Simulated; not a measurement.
# What r²SCAN and CCSD(T) cost for CH3F2Ge

CH3F2Ge (SMILES [CH3][Ge+]([F])[F]) has 7 atoms, and is taken here with a charge of +1 and with spin multiplicity 1. A run at the CCSD(T)/def2-TZVP level (159 basis functions) needed 58 s, on 2 threads of an Arm Neoverse V1.

Neighbour distances: Ge–F 1.68 Å, Ge–C 1.90 Å, C–H 1.10 Å. Single points, run with an electronic-structure code. Hardware for each run: 2 threads of an Arm Neoverse V1.

| Method | Basis | Energy (hartree) | Correlation energy (hartree) | HOMO–LUMO gap (eV) | Wall time | Notes |
| --- | --- | --- | --- | --- | --- | --- |
| PBE0 | def2-TZVPD (198 functions) | −2315.95738 | – | 8.89 | 5.7 s | also forces |
| CCSD(T) | def2-TZVP (159 functions) | −2314.67037 | −0.93141 | – | 58 s | 12 frozen orbitals |

No cost ratio is given, since the runs differ in settings.

Another geometry was used too. Neighbour distances: Ge–F 1.70 Å, Ge–C 2.02 Å, C–H 1.10 Å. Single point, run with an electronic-structure code. Settings: def2-SVP (89 functions); no search from other starts. r²SCAN-D4 took 1.5 s on 2 threads of an Arm Neoverse V1. Result: energy −2315.77507 hartree.

The CCSD(T)/def2-TZVP run was launched with `dft run input.yaml --threads 2 --pin off --max-ram 4350MiB --events-out events.jsonl --progress --plain --runs-dir runs`.

Times are wall-clock times, each measured once on a host shared with other jobs, which makes it rough. The program was a development build of December 2026, and later builds may differ in speed. Unless noted, its times include a search for a lower state from other starts. The results hold for the settings shown, and need not be converged.
